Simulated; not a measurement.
# Timings for C2H4AlF3O: LDA, CCSD(T) and more

C2H4AlF3O (SMILES FC(F)(F)C[O][AlH2]) has 11 atoms, and is taken here as neutral and with spin multiplicity 1. A run at the CCSD(T)/def2-TZVPP level (284 basis functions) took 8.7 min, on 4 threads of an Arm Neoverse V1.

Neighbour distances include: Al–O 1.74 Å, C–F 1.32 to 1.40 Å, C–O 1.38 Å, C–C 1.52 Å. Single points, computed with an electronic-structure code. Each one ran with 4 threads of an Arm Neoverse V1.

| Method | Basis | Energy (hartree) | Correlation energy (hartree) | HOMO–LUMO gap (eV) | Dipole (D) | Wall time | Notes |
| --- | --- | --- | --- | --- | --- | --- | --- |
| LDA | def2-TZVPP (284 functions) | −691.85239 | – | 5.17 | – | 1.7 s |  |
| revPBE-D4 | def2-TZVPP (284 functions) | −695.86386 | – | 5.41 | – | 2.8 s |  |
| B97M-V | def2-TZVPP (284 functions) | −695.86938 | – | 5.93 | – | 14 s |  |
| r²SCAN-D4 | def2-TZVPP (284 functions) | −695.82430 | – | 6.11 | 1.50 | 7.0 s | also forces |
| CAM-B3LYP-D4 | def2-TZVPP (284 functions) | −695.93751 | – | 9.92 | – | 5.5 s |  |
| HSE06-D4 | def2-TZVPP (284 functions) | −695.45820 | – | 6.81 | – | 4.6 s |  |
| PBE0-D4 | def2-TZVPP (284 functions) | −695.48435 | – | 7.59 | – | 4.3 s |  |
| B2PLYP | def2-TZVPP (284 functions) | −695.65923 | – | – | – | 8.0 s | 11 frozen orbitals |
| MP2 | def2-QZVPP (532 functions) | −694.94580 | −1.50257 | – | – | 34 s | 11 frozen orbitals |
| RPA@PBE | def2-TZVPP (284 functions) | −695.46893 | −2.14590 | – | – | 8.5 s | 11 frozen orbitals |
| CCSD(T) | def2-TZVPP (284 functions) | −694.87318 | −1.45747 | – | – | 8.7 min | 11 frozen orbitals |

On like hardware and at like settings, B2PLYP/def2-TZVPP took about 4.7 times as long as LDA/def2-TZVPP, RPA@PBE/def2-TZVPP about 5.0 times and CCSD(T)/def2-TZVPP about 310 times. No ratio to LDA/def2-TZVPP is drawn for r²SCAN-D4/def2-TZVPP or MP2/def2-QZVPP, since the runs differ in settings.

The CCSD(T)/def2-TZVPP run was launched with `dft run in.yaml --threads 4 --pin off --events-out ev --progress --plain --max-ram 11315MiB`.

Times are wall-clock times, each measured once on a shared host, where other jobs can slow it. The times of the program are those of a development build of December 2026. Unless noted, its times include a search for a lower state from other starts. Results belong to these settings; their convergence is not shown here.
